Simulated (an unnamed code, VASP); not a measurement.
How long does HSE06 take for K2NaScF6?

The system is a crystal of composition K2NaScF6. A run at the HSE06 level (10 atoms, 4×4×4 k mesh) needed 1.9 min in the unnamed code, on 4 threads of an Intel Xeon Platinum 8375C (Ice Lake).

Cell: 10 atoms, space group Fm-3m, edges of 5.970 Å, angles of 60°, 15.04 Å³ per atom. Single points with forces, stress, DOS, Bader charges, populations and fields on a grid, run with the unnamed code. Settings: no spin polarisation. Each run used 4 threads of an Intel Xeon Platinum 8375C (Ice Lake).

Method  Basis                         k mesh  Gap (eV)  Pressure (GPa)  Largest force (eV/Å)  Wall time  Notes
r²SCAN  PAW (an earlier set), 500 eV  6×6×6   7.91      0.0             0.001                 22 s       also bands on a path
HSE06   PAW (an earlier set), 420 eV  4×4×4   9.17      1.0             0.119                 1.9 min    also bands on a path
PBE0    PAW (an earlier set), 420 eV  4×4×4   9.94      0.9             0.122                 53 s

No ratio to r²SCAN is drawn for HSE06 or PBE0, since the runs differ in settings.

Starting cell: 10 atoms, space group Fm-3m, edges of 5.990 Å, angles of 60°, 15.20 Å³ per atom. Relaxation of cell and atoms, computed with VASP 6.6.1. Settings: plane waves to 600 eV with PAW (F, K_sv, Na_pv, Sc_sv); a 6×6×6 k mesh; no spin polarisation; r²SCAN. Result: relaxed volume 14.94 Å³/atom, gap 7.88 eV.

The HSE06 run was launched with:
    dft run input.yaml --threads 4 --pin off --max-ram 10240MiB --backend cpu --events-out ev --progress --plain --runs-dir out

Each time is the wall time of a single run on a shared host, where other jobs can slow it. The unnamed code was a development build of December 2026, and later builds may differ in speed. Gaps are read on the k mesh, which can miss the band edges. Results belong to these settings; their convergence is not shown here.
